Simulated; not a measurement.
# CH2NS: results and run times by method

CH2NS (SMILES C1[N-]S1) has 5 atoms, and is taken here with a charge of −1 and with spin multiplicity 1. A run at the r²SCAN-D4/def2-SVPD level (83 basis functions) finished in 1.1 s, on 2 threads of an Arm Neoverse V1. Every run below took under ten seconds.

Neighbour distances: N–S 1.76 Å, C–S 1.78 Å, C–N 1.36 Å, C–H 1.12 Å. Single points, run with an electronic-structure code. Hardware for each run: 2 threads of an Arm Neoverse V1.

| Method | Basis | Energy (hartree) | Wall time | Notes |
| --- | --- | --- | --- | --- |
| r²SCAN-D4 | def2-SVPD (83 functions) | −491.92044 | 1.1 s | no search from other starts |
| HF | STO-3G (21 functions) | −485.21294 | 0.08 s |  |

No ratio is drawn from the two times, since the runs differ in settings.

The r²SCAN-D4/def2-SVPD run was launched with `dft run input.yaml --threads 2 --pin off --max-ram 4350MiB --events-out events.jsonl --progress --plain --runs-dir runs`.

Times are wall-clock times, each measured once on a shared host, where other jobs can slow it. The program was a development build of December 2026, and later builds may differ in speed. Unless noted, its times include a search for a lower state from other starts. The results hold for the settings shown, and need not be converged.
